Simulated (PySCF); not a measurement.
# CH4BCl2: results and run times by method

CH4BCl2 (SMILES C[BH-](Cl)Cl) has 8 atoms, and is taken here with a charge of −1 and with spin multiplicity 1. A run at the CCSD(T)/DZVP level (72 basis functions) took 65 s in PySCF, on 1 thread of an Arm Neoverse V1. Every run below took under five minutes.

Neighbour distances: B–Cl 1.87 to 1.88 Å, B–C 1.62 Å, C–H 1.09 Å, B–H 1.20 Å. The geometry need not be a minimum. Single points, computed with PySCF 2.14.0. Hardware for each run: 1 thread of an Arm Neoverse V1.

| Method | Basis | Energy (hartree) | Correlation energy (hartree) | HOMO–LUMO gap (eV) | Wall time | Notes |
| --- | --- | --- | --- | --- | --- | --- |
| LC-ωPBE | SBKJC (40 functions) | −40.89584 | – | 14.59 | 4.2 s | core potential |
| CCSD(T) | DZVP (72 functions) | −984.42344 | −0.55446 | – | 65 s |  |

No cost ratio is given, since the runs differ in settings.

The CCSD(T)/DZVP run was launched with `OMP_NUM_THREADS=1 python run.py`.

Each time is the wall time of a single run on a host shared with other jobs, which makes it rough. Results belong to these settings; their convergence is not shown here.
